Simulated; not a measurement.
# What PBE and CCSD(T) cost for K3F3

K3F3 has 6 atoms, and is taken here as neutral and with spin multiplicity 1. A run at the CCSD(T)/def2-SVP level (114 basis functions) took 14 s, on 4 threads of an Arm Neoverse V1, building on an earlier run. Every run below took under a minute.

Neighbour distances: K–K 4.22 Å, K–F 2.35 Å. Single points, computed with an electronic-structure code. Settings: no search from other starts; started from an earlier run. Hardware for each run: 4 threads of an Arm Neoverse V1.

| Method | Basis | Energy (hartree) | Correlation energy (hartree) | HOMO–LUMO gap (eV) | Wall time | Notes |
| --- | --- | --- | --- | --- | --- | --- |
| LDA | def2-TZVP (192 functions) | −2092.61396 | – | 4.86 | 2.0 s |  |
| PBE-D4 | def2-TZVP (192 functions) | −2098.78225 | – | 4.53 | 2.8 s |  |
| r²SCAN-D4 | def2-TZVP (192 functions) | −2099.48841 | – | 5.41 | 7.0 s | also forces |
| HF | def2-TZVP (192 functions) | −2096.16640 | – | 12.82 | 3.2 s |  |
| B3LYP-D4 | def2-TZVP (192 functions) | −2099.77129 | – | 6.36 | 4.9 s |  |
| PBE0-D4 | def2-TZVP (192 functions) | −2098.91674 | – | 6.86 | 6.0 s |  |
| r²SCAN0-D4 | def2-TZVP (192 functions) | −2099.44689 | – | 7.46 | 9.0 s |  |
| B2PLYP | def2-TZVP (192 functions) | −2099.11846 | – | – | 9.0 s | 18 frozen orbitals |
| MP2 | def2-TZVP (192 functions) | −2097.46408 | −1.29766 | – | 2.9 s | 18 frozen orbitals |
| RPA@PBE | def2-TZVP (192 functions) | −2098.02898 | −1.92265 | – | 6.5 s | 18 frozen orbitals |
| CCSD(T) | def2-SVP (114 functions) | −2096.33111 | −0.76942 | – | 14 s | 18 frozen orbitals |

No ratio to PBE-D4/def2-TZVP is drawn for the higher levels, because of different settings or a start from an earlier run.

The CCSD(T)/def2-SVP run was launched with `dft run in.yaml --threads 4 --pin off --events-out ev --progress --plain --max-ram 3916MiB`.

Times are wall-clock times, each measured once on a shared host, where other jobs can slow it. The program was a development build of December 2026, and later builds may differ in speed. The results hold for the settings shown, and need not be converged.
